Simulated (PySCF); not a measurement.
# C5H8O3Se at 2 levels of theory: results, times and hardware

C5H8O3Se (SMILES C=C(OCC(=O)O)[Se]C) has 17 atoms, and is taken here as neutral and with spin multiplicity 1. An NMR calculation at the PBE0/pcseg-1 level (179 basis functions) finished in 24 s in PySCF, on 1 thread of an Arm Neoverse V2.

Neighbour distances include: C–Se 1.91 to 1.95 Å, C–O 1.19 to 1.40 Å, C–C 1.33 to 1.53 Å, O–H 0.97 Å. NMR calculations, computed with PySCF 2.14.0 (with in-house routines). Settings: density fitting. Hardware for each run: 1 thread of an Arm Neoverse V2.
- PBE (pcSseg-1, 217 functions): 46 s; mean C shielding 83.7 ppm, mean H shielding 27.97 ppm, HOMO–LUMO gap 3.66 eV
- PBE0 (pcseg-1, 179 functions): 24 s; mean C shielding 96.0 ppm, mean H shielding 28.20 ppm, HOMO–LUMO gap 5.92 eV

No ratio is drawn from the two times, since the runs differ in settings.

Times are wall-clock times, each measured once on a shared host, where other jobs can slow it. Results belong to these settings; their convergence is not shown here.
